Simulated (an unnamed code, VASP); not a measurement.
# The cost of calculations on CNH

The system is a crystal of composition CNH. A run at the evGW₀@PBE level (3 atoms, 4×4×4 k mesh) took 19 min in VASP, with 1 MPI rank on an Intel Xeon Platinum 8488C (Sapphire Rapids).

Cell: 3 atoms, space group I4mm, edges of 3.923 Å, angles of 107.6°, 107.6° and 113.2°, 15.45 Å³ per atom. Single points, run with VASP 6.6.1. Settings: no spin polarisation.
- LDA (plane waves to 520 eV with PAW (C, H, N); 7×7×7 mesh; also forces and stress): 8.7 s with 1 MPI rank on an Intel Xeon 6975P-C (Granite Rapids); gap 6.69 eV, pressure −1.9 GPa, largest force 1.032 eV/Å
- PBE (plane waves to 500 eV with PAW (C_GW, H_GW, N_GW); 4×4×4 mesh; also forces, stress and fields on a grid): 7.0 s with 1 MPI rank on an Intel Xeon Platinum 8488C (Sapphire Rapids); gap 6.78 eV, largest force 0.298 eV/Å
- evGW₀@PBE (plane waves to 500 eV with PAW (C_GW, H_GW, N_GW); 4×4×4 mesh; 291 bands; screening to 150 eV; 4 iterations; PRECFOCK = Fast): 19 min with 1 MPI rank on an Intel Xeon Platinum 8488C (Sapphire Rapids); gap 11.96 eV

No ratio to PBE is drawn for evGW₀@PBE, since the runs differ in settings. The 11.96 eV of evGW₀@PBE is a quasiparticle gap; its starting point has 6.78 eV. Of the 19 min for evGW₀@PBE, the GW step itself took 18 min.

The cell is the same as above. Single points with forces and stress, run with the unnamed code. Settings: plane waves to 420 eV with PAW; a 5×5×5 k mesh; no spin polarisation. Hardware for each run: 2 threads of an Intel Xeon 6975P-C (Granite Rapids).
- PBE: gap 6.87 eV, pressure 0.0 GPa, largest force 0.419 eV/Å
- PBE0: gap 9.22 eV, pressure −2.5 GPa, largest force 1.781 eV/Å

The gap is 2.35 eV wider with PBE0 than with PBE.

Each step of the evGW₀@PBE run was launched with `mpirun -np 1 vasp_std > vasp.out`.

Times are wall-clock times, each measured once on a shared host, where other jobs can slow it. Gaps are read on the k mesh, which can miss the band edges. The results hold for the settings shown, and need not be converged.
